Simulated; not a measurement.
# Timings for Se5: PBE, RPA@PBE and more

Se5 has 5 atoms, and is taken here with a charge of −1 and with spin multiplicity 2. A run at the RPA@PBE/def2-TZVPD level (285 basis functions) needed 16 s, on 4 threads of an Intel Xeon Platinum 8488C (Sapphire Rapids), building on an earlier run. Every run below took under a minute.

Neighbour distances: Se–Se 2.27 to 2.40 Å. Single points, run with an electronic-structure code. Settings: unrestricted. Each one ran with 4 threads of an Intel Xeon Platinum 8488C (Sapphire Rapids).

| Method | Basis | Energy (hartree) | Correlation energy (hartree) | Wall time | Notes |
| --- | --- | --- | --- | --- | --- |
| PBE-D4 | def2-SVP (160 functions) | −12004.68148 | – | 2.2 s | no search from other starts; started from an earlier run; also forces |
| r²SCAN-D4 | def2-SVP (160 functions) | −12006.43733 | – | 4.6 s | no search from other starts; started from an earlier run |
| HF | STO-3G (90 functions) | −11867.77654 | – | 3.0 s | no search from other starts |
| HSE06-D4 | def2-SVP (160 functions) | −12005.05523 | – | 6.0 s | no search from other starts; started from an earlier run |
| PBE0-D4 | def2-SVP (160 functions) | −12005.03571 | – | 19 s | started from an earlier run |
| PBE-QIDH | def2-SVP (160 functions) | −12003.33809 | – | 12 s | 45 frozen orbitals; no search from other starts; started from an earlier run |
| MP2 | def2-TZVPD (285 functions) | −12000.67072 | −1.33685 | 39 s | 45 frozen orbitals; no search from other starts; started from an earlier run |
| RPA@PBE | def2-TZVPD (285 functions) | −12001.22956 | −2.01823 | 16 s | 45 frozen orbitals; no search from other starts; started from an earlier run |

No ratio to PBE-D4/def2-SVP is drawn for the higher levels, since the runs differ in settings. The highest filled level lies above zero in at least one run, where the extra charge is then held only by the finite basis.

The RPA@PBE/def2-TZVPD run was launched with `dft run in.yaml --threads 4 --pin off --events-out ev --progress --plain --max-ram 4787MiB`.

Each time is the wall time of a single run on a shared host, where other jobs can slow it. The times of the program are those of a development build of December 2026. Unless noted, its times include a search for a lower state from other starts. Results belong to these settings; their convergence is not shown here.
